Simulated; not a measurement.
# C8H8 at 8 levels of theory: results, times and hardware

C8H8 has 16 atoms, and is taken here with a charge of +1 and with spin multiplicity 2. A run at the CCSD(T)/def2-TZVPP level (360 basis functions) needed 83 s, on one NVIDIA H100 GPU and 2 threads of an AMD EPYC 7R13 (Zen 3).

Neighbour distances: C–C 1.33 to 1.46 Å, C–H 1.08 to 1.09 Å. Single points, run with an electronic-structure code. Settings: unrestricted. Each run used one NVIDIA H100 GPU and 2 threads of an AMD EPYC 7R13 (Zen 3).

| Method | Basis | Energy (hartree) | Correlation energy (hartree) | Wall time | Notes |
| --- | --- | --- | --- | --- | --- |
| PBE-D4 | def2-TZVPP (360 functions) | −309.05573 | – | 6.5 s |  |
| r²SCAN-D4 | def2-TZVPP (360 functions) | −309.27405 | – | 6.0 s |  |
| B3LYP-D4 | def2-TZVPP (360 functions) | −309.48741 | – | 4.6 s |  |
| PBE0-D4 | def2-TZVPP (360 functions) | −309.08592 | – | 4.5 s |  |
| ωB97M-V | def2-TZVPP (360 functions) | −309.31311 | – | 8.5 s |  |
| B2PLYP | def2-TZVPP (360 functions) | −309.17104 | – | 5.0 s | 8 frozen orbitals |
| MP2 | def2-QZVPP (696 functions) | −308.70841 | −1.25800 | 18 s | 8 frozen orbitals |
| CCSD(T) | def2-TZVPP (360 functions) | −308.74918 | −1.31169 | 83 s | 8 frozen orbitals |

No ratio to PBE-D4/def2-TZVPP is drawn for the higher levels, because of different settings or searches for a lower state. ⟨S²⟩ of the unrestricted determinant reaches 1.13, against 0.75 for a pure spin state.

The CCSD(T)/def2-TZVPP run was launched with `dft run in.yaml --threads 2 --pin off --events-out ev --progress --plain --max-ram 31744MiB --backend cuda --devices 0, --max-vram 18GiB`.

Times are wall-clock times, each measured once on a shared host, where other jobs can slow it. Other jobs may have used the GPU too. The times of the program are those of a development build of December 2026. Unless noted, its times include a search for a lower state from other starts. Results belong to these settings; their convergence is not shown here.
